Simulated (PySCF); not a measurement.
# The cost of calculations on C9H14O

C9H14O (SMILES CCC1(C)CC=CC(=O)C1) has 24 atoms, and is taken here as neutral and with spin multiplicity 1. A run at the PBE0/def2-SVP level (210 basis functions) finished in 26 s in PySCF, on 1 thread of an Arm Neoverse V2. Every run below took under a minute.

Neighbour distances: C–O 1.21 Å, C–C 1.33 to 1.54 Å, C–H 1.08 to 1.10 Å. Single point, computed with PySCF 2.14.0 (with in-house routines). Settings: def2-SVP (210 functions); density fitting; continuum solvent, chloroform. PBE0 took 26 s on 1 thread of an Arm Neoverse V2. Result: energy −425.79950 hartree, HOMO–LUMO gap 5.71 eV, dipole 4.62 D.

The geometry is the same as above. NMR calculation, computed with PySCF 2.14.0 (with in-house routines). Settings: pcSseg-1 (240 functions); density fitting; continuum solvent, chloroform. KT2 took 49 s on 1 thread of an Arm Neoverse V2. Result: mean C shielding 109.8 ppm, mean H shielding 29.30 ppm, HOMO–LUMO gap 3.37 eV.

Times are wall-clock times, each measured once on a shared host, where other jobs can slow it. The results hold for the settings shown, and need not be converged.
